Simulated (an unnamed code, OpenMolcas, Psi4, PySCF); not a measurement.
# PBE and CCSD for B2H5

B2H5 (SMILES B[BH3-]) has 7 atoms, and is taken here with a charge of −1 and with spin multiplicity 1. A run at the CCSD/ANO-L-VDZP level (53 basis functions) finished in OpenMolcas, on 1 thread of an Intel Xeon 6975P-C (Granite Rapids).

Neighbour distances: B–B 1.68 Å, B–H 1.20 to 1.24 Å. Single points, computed with the unnamed code. Settings: STO-3G (15 functions). Hardware for each run: 1 thread of an Arm Neoverse V1.

| Method | Energy (hartree) | Correlation energy (hartree) | Wall time | Notes |
| --- | --- | --- | --- | --- |
| PBE | −51.83843 | – | 0.97 s |  |
| revPBE | −51.93160 | – | 0.99 s |  |
| r²SCAN | −51.90053 | – | 2.0 s |  |
| HF | −51.47946 | – | 0.08 s |  |
| B3LYP | −51.96272 | – | 0.95 s |  |
| PBE0 | −51.86197 | – | 0.97 s |  |
| ωB97M-V | −51.90447 | – | 15 s |  |
| B2PLYP | −51.81660 | – | 1.3 s | 2 frozen orbitals |
| MP2 | −51.55732 | −0.07786 | 0.08 s | 2 frozen orbitals |
| RPA@PBE | −51.65361 | −0.18675 | 1.4 s | 2 frozen orbitals |
| CCSD(T) | −51.59054 | −0.11108 | 0.12 s | 2 frozen orbitals |
| CCSDT | −51.59087 | −0.11141 | 0.24 s | 2 frozen orbitals |
| CCSDT(Q) | −51.59086 | −0.11140 | 0.28 s | 2 frozen orbitals |
| CCSDTQ | −51.59086 | −0.11140 | 3.9 s | 2 frozen orbitals |
| full CI | −51.59086 | – | 15 s | 2 frozen orbitals |

With matching settings and hardware, B2PLYP took about 0.62 times as long as r²SCAN, RPA@PBE about 0.67 times and full CI about 7.5 times. A ratio under one can come from fewer iterations or a quieter host. No ratio to r²SCAN is drawn for some of the others, because of different settings or a very short run. CCSDTQ lies 0.32 millihartree below CCSD(T).

The geometry is the same as above. Single points, run with PySCF 2.14.0. Settings: STO-3G (15 functions).

| Method | Energy (hartree) | Correlation energy (hartree) | HOMO–LUMO gap (eV) | Hardware | Notes |
| --- | --- | --- | --- | --- | --- |
| PBE | −51.83843 | – | 4.25 | 1 thread, Intel Xeon Platinum 8375C (Ice Lake) |  |
| r²SCAN | −51.90053 | – | 5.14 | 1 thread, Intel Xeon Platinum 8375C (Ice Lake) |  |
| PBE0 | −51.86197 | – | 6.98 | 1 thread, Intel Xeon Platinum 8375C (Ice Lake) |  |
| B2PLYP | −51.81660 | – | – | 1 thread, Intel Xeon Platinum 8375C (Ice Lake) | 2 frozen orbitals |
| MP2 | −51.55732 | −0.07786 | – | 1 thread, Arm Neoverse V1 | 2 frozen orbitals |
| CISD | −51.58428 | −0.10481 | – | 1 thread, Arm Neoverse V1 | 2 frozen orbitals |
| CCSD(T) | −51.59054 | −0.11108 | – | 1 thread, Arm Neoverse V1 | 2 frozen orbitals |
| CCSDTQ | −51.59086 | −0.11140 | – | 1 thread, Intel Xeon Platinum 8375C (Ice Lake) | 2 frozen orbitals |

The highest filled level lies above zero in at least one run, where the extra charge is then held only by the finite basis. CCSDTQ lies 0.32 millihartree below CCSD(T).

The geometry is the same as above. Single points, computed with OpenMolcas 26.06. Hardware for each run: 1 thread of an Intel Xeon 6975P-C (Granite Rapids).

| Method | Basis | Energy (hartree) | Correlation energy (hartree) | HOMO–LUMO gap (eV) | Notes |
| --- | --- | --- | --- | --- | --- |
| BLYP | 3-21G (28 functions) | −52.31677 | – | 3.55 | also forces |
| HF | 3-21G (28 functions) | −51.91282 | – | 12.59 | also forces |
| B3LYP | 3-21G (28 functions) | −52.38519 | – | 5.37 | also forces |
| CISD | 6-31G* (40 functions) | −52.40097 | −0.19401 | – | 2 frozen orbitals; Cartesian functions |
| CCSD | ANO-L-VDZP (53 functions) | −52.47475 | −0.24736 | – | 2 frozen orbitals; Cholesky decomposition |

At the same numerical settings on the same kind of machine, B3LYP/3-21G took about as long as BLYP/3-21G. No ratio to BLYP/3-21G is drawn for CISD/6-31G* or CCSD/ANO-L-VDZP, since the runs differ in settings. The highest filled level lies above zero in at least one run, where the extra charge is then held only by the finite basis.

The geometry is the same as above. Single points, computed with Psi4 1.11. Each one ran with 1 thread of an Intel Xeon 6975P-C (Granite Rapids).

| Method | Basis | Energy (hartree) | HOMO–LUMO gap (eV) | Notes |
| --- | --- | --- | --- | --- |
| TPSS | pcseg-2 (130 functions) | −52.72112 | 3.69 |  |
| B3LYP | 6-31G* (40 functions) | −52.67662 | 5.42 | Cartesian functions; also forces |

The CCSD/ANO-L-VDZP run was launched with `pymolcas job.input > job.log`.

Times are wall-clock times, each measured once on a host shared with other jobs, which makes it rough. The times of the unnamed code are those of a development build of December 2026. Unless noted, its times include a search for a lower state from other starts. Results belong to these settings; their convergence is not shown here.
